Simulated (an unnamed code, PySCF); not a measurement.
# Timings for C3H7S: r²SCAN and more

C3H7S (SMILES CCC[S-]) has 11 atoms, and is taken here with a charge of −1 and with spin multiplicity 1.

Neighbour distances: C–S 1.82 Å, C–C 1.53 Å, C–H 1.10 to 1.11 Å. Single points, run with PySCF 2.14.0 (with in-house routines). Settings: ma-def2-TZVP (188 functions); density fitting. Each one ran with 1 thread of an Arm Neoverse N1.
- r²SCAN-D3(BJ): 35 s; energy −516.70385 hartree, HOMO–LUMO gap 2.19 eV
- HF: 3.5 s; energy −515.26695 hartree, HOMO–LUMO gap 6.40 eV
- B3LYP-D3(BJ): 12 s; energy −516.84839 hartree, HOMO–LUMO gap 2.43 eV
- LC-ωPBE: 21 s; energy −516.61937 hartree, HOMO–LUMO gap 6.40 eV
- PBE0-D3(BJ): 11 s; energy −516.52567 hartree, HOMO–LUMO gap 2.84 eV

At the same numerical settings on the same kind of machine, PBE0-D3(BJ) took about 3.2 times as long as HF. The highest filled level lies above zero in at least one run, where the extra charge is then held only by the finite basis.

Another geometry was used too. Neighbour distances: C–S 1.81 Å, C–C 1.53 Å, C–H 1.09 to 1.10 Å. Single point, computed with the unnamed code. Settings: aug-pcseg-2 (349 functions), B2PLYP (8 frozen orbitals), on 4 threads of an Arm Neoverse V1. Result: energy −516.56885 hartree.

The B2PLYP/aug-pcseg-2 run was launched with `dft run input.yaml --threads 4 --pin off --max-ram 10800MiB --backend cpu --events-out ev --progress --plain --runs-dir out`.

Times are wall-clock times, each measured once on a host shared with other jobs, which makes it rough. The unnamed code was a development build of December 2026. Results belong to these settings; their convergence is not shown here.
